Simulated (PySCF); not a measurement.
The cost of calculations on C5H14BN

C5H14BN (SMILES CCCBN(C)C) has 21 atoms, and is taken here as neutral and with spin multiplicity 1. An NMR calculation at the PBE0/pcSseg-1 level (189 basis functions) finished in 26 s in PySCF, on 1 thread of an Arm Neoverse V2. Every run below took under a minute.

Neighbour distances include: C–N 1.44 Å, C–C 1.52 to 1.53 Å, B–N 1.40 Å, B–C 1.58 Å. TDDFT calculation with polarisability, run with PySCF 2.14.0 (with in-house routines). Settings: def2-SVPD (252 functions); density fitting; continuum solvent, cyclohexane. ωB97X-D (6 singlets) took 56 s on 1 thread of an Arm Neoverse V2. Result: lowest singlet excitation 6.89 eV, HOMO–LUMO gap 11.12 eV.

The geometry is the same as above. NMR calculation, run with PySCF 2.14.0 (with in-house routines). Settings: pcSseg-1 (189 functions); density fitting; continuum solvent, dichloromethane. PBE0 took 26 s on 1 thread of an Arm Neoverse V2. Result: mean C shielding 155.3 ppm, mean H shielding 29.21 ppm, HOMO–LUMO gap 7.63 eV.

Each time is the wall time of a single run on a host shared with other jobs, which makes it rough. The results hold for the settings shown, and need not be converged.
